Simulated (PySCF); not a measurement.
C7H11OP at 2 levels of theory: results, times and hardware

C7H11OP (SMILES C=CC(OC)=PC1CC1) has 20 atoms, and is taken here as neutral and with spin multiplicity 1. An NMR calculation at the PBE0/pcSseg-1 level (215 basis functions) finished in 38 s in PySCF, on 1 thread of an Arm Neoverse V1. Every run below took under a minute.

Neighbour distances: C–P 1.72 to 1.84 Å, C–O 1.34 to 1.40 Å, C–C 1.34 to 1.51 Å, C–H 1.09 to 1.10 Å. NMR calculations, run with PySCF 2.14.0 (with in-house routines). Settings: pcSseg-1 (215 functions); density fitting. Each one ran with 1 thread of an Arm Neoverse V1.

Method  Mean C shielding (ppm)  Mean H shielding (ppm)  HOMO–LUMO gap (eV)  Wall time  Notes
B97-2   104.8                   28.33                   4.13                36 s
PBE0    103.7                   28.06                   4.39                38 s       continuum solvent, dichloromethane

No ratio is drawn from the two times, since the runs differ in settings.

Times are wall-clock times, each measured once on a host shared with other jobs, which makes it rough. The results hold for the settings shown, and need not be converged.
